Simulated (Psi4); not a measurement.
# BSiH5F at 2 levels of theory: results, times and hardware

BSiH5F (SMILES F[BH2-][SiH3]) has 8 atoms, and is taken here with a charge of −1 and with spin multiplicity 3, which need not be its ground state. A run at the TPSS/6-311+G** level (104 basis functions) took 1.9 min in Psi4, on 1 thread of an Intel Xeon Platinum 8488C (Sapphire Rapids). Every run below took under five minutes.

Neighbour distances: B–Si 1.98 Å, B–F 1.46 Å, Si–H 1.49 to 1.50 Å, B–H 1.23 Å. Single points with forces, run with Psi4 1.11. Settings: 6-311+G** (104 functions); unrestricted.
- PBE: 60 s on 1 thread of an AMD EPYC 7R13 (Zen 3); energy −416.83775 hartree
- TPSS: 1.9 min on 1 thread of an Intel Xeon Platinum 8488C (Sapphire Rapids); energy −417.17956 hartree

No cost ratio is given, since the runs differ in hardware and settings. The highest filled level lies above zero in at least one run, where the extra charge is then held only by the finite basis.

The TPSS run was launched with `psi4 -n 1 calc.inp calc.out`.

Times are wall-clock times, each measured once on a shared host, where other jobs can slow it. The results hold for the settings shown, and need not be converged.
